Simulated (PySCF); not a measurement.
# Timings for C2H5BF3PSi: PBE0 and B3LYP

C2H5BF3PSi (SMILES BP[SiH2]C(F)=C(F)F) has 13 atoms, and is taken here as neutral and with spin multiplicity 1. An NMR calculation at the B3LYP/pcSseg-1 level (175 basis functions) finished in 22 s in PySCF, on 1 thread of an Arm Neoverse V1. Every run below took under a minute.

Neighbour distances include: Si–P 2.24 Å, B–P 1.85 Å, Si–C 1.88 Å, C–F 1.30 to 1.35 Å. NMR calculations, computed with PySCF 2.14.0 (with in-house routines). Settings: pcSseg-1 (175 functions); density fitting. Each one ran with 1 thread of an Arm Neoverse V1.
- B3LYP: 22 s; mean C shielding 25.9 ppm, mean H shielding 25.41 ppm, HOMO–LUMO gap 5.20 eV
- PBE0 (continuum solvent, chloroform): 23 s; mean C shielding 33.1 ppm, mean H shielding 25.06 ppm, HOMO–LUMO gap 5.63 eV

No ratio is drawn from the two times, since the runs differ in settings.

Each time is the wall time of a single run on a shared host, where other jobs can slow it. Results belong to these settings; their convergence is not shown here.
